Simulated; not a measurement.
# InGa7N8 at 2 levels of theory: results, times and hardware

The system is a periodic cell of composition InGa7N8. A run at the r²SCAN level (32 atoms, 6×6×4 k mesh) needed 50 s, on 8 threads of an Intel Xeon 6975P-C (Granite Rapids). Every run below took under five minutes.

Cell: 32 atoms, space group Cm, edges of 6.454, 6.456 and 10.506 Å, angles of 90°, 89.9° and 120°, 11.85 Å³ per atom. Single points with forces, stress and bands on a path, run with an electronic-structure code. Settings: a 6×6×4 k mesh; no spin polarisation.
- PBEsol (plane waves to 420 eV with PAW): 3.7 min on 8 threads of an Intel Xeon Platinum 8259CL (Cascade Lake); gap 1.41 eV, pressure 0.0 GPa, largest force 0.003 eV/Å
- r²SCAN (plane waves to 500 eV with PAW): 50 s on 8 threads of an Intel Xeon 6975P-C (Granite Rapids); gap 1.84 eV, pressure 0.2 GPa, largest force 0.067 eV/Å

No ratio is drawn from the two times, since the runs differ in hardware and settings.

The r²SCAN run was launched with `dft run input.yaml --threads 8 --pin off --max-ram 22528MiB --backend cpu --events-out ev --progress --plain --runs-dir out`.

Times are wall-clock times, each measured once on a shared host, where other jobs can slow it. The times of the program are those of a development build of December 2026. Gaps are read on the k mesh, which can miss the band edges. Results belong to these settings; their convergence is not shown here.
